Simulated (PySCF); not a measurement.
# How long does B3LYP take for C3H4NS?

C3H4NS (SMILES c1c[s+]c[nH]1) has 9 atoms, and is taken here with a charge of +1 and with spin multiplicity 1. A run at the B3LYP-D3(BJ)/def2-TZVP level (185 basis functions) finished in 6.9 s in PySCF, on 1 thread of an Arm Neoverse V1. Every run below took under a minute.

Neighbour distances include: C–S 1.68 to 1.72 Å, C–N 1.33 to 1.37 Å, C–C 1.36 Å, N–H 1.02 Å. Single points, computed with PySCF 2.14.0 (with in-house routines). Settings: def2-TZVP (185 functions); density fitting. Each one ran with 1 thread of an Arm Neoverse V1.

| Method | Energy (hartree) | HOMO–LUMO gap (eV) | Wall time |
| --- | --- | --- | --- |
| TPSS-D3(BJ) | −569.55654 | 4.52 | 25 s |
| B3LYP-D3(BJ) | −569.51918 | 5.90 | 6.9 s |
| PBE0-D3(BJ) | −569.15656 | 6.34 | 8.0 s |
| ωB97X-D3(BJ) | −569.56837 | 10.76 | 6.8 s |

No ratio to TPSS-D3(BJ) is drawn for B3LYP-D3(BJ), PBE0-D3(BJ) or ωB97X-D3(BJ), since the runs differ in settings.

Times are wall-clock times, each measured once on a host shared with other jobs, which makes it rough. The results hold for the settings shown, and need not be converged.
